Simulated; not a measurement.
# What PBE and CCSD(T) cost for SiH2Cl

SiH2Cl has 4 atoms, and is taken here as neutral and with spin multiplicity 2. A run at the CCSD(T)/def2-TZVPP level (112 basis functions) finished in 15 s, on 2 threads of an Arm Neoverse V1. Every run below took under five minutes.

Neighbour distances: Si–Cl 2.07 Å. No bond of normal length joins SiCl, H and H, which come within 3.44 Å. Single points, computed with an electronic-structure code. Settings: def2-TZVPP (112 functions); unrestricted. Each run used 2 threads of an Arm Neoverse V1.

| Method | Energy (hartree) | Correlation energy (hartree) | Wall time | Notes |
| --- | --- | --- | --- | --- |
| PBE-D4 | −750.35217 | – | 15 s |  |
| r²SCAN-D4 | −750.62503 | – | 27 s |  |
| B3LYP-D4 | −750.72709 | – | 14 s |  |
| PBE0-D4 | −750.41464 | – | 17 s |  |
| ωB97M-V | −750.63242 | – | 63 s |  |
| CCSD(T) | −749.74631 | −0.30677 | 15 s | 10 frozen orbitals |

No ratio to PBE-D4 is drawn for the higher levels, because of different settings or searches for a lower state. ⟨S²⟩ of the unrestricted determinant reaches 1.77, against 0.75 for a pure spin state.

The CCSD(T) run was launched with `dft run in.yaml --threads 2 --pin off --events-out ev --progress --plain --max-ram 4352MiB`.

Each time is the wall time of a single run on a shared host, where other jobs can slow it. The times of the program are those of a development build of December 2026. Unless noted, its times include a search for a lower state from other starts. The results hold for the settings shown, and need not be converged.
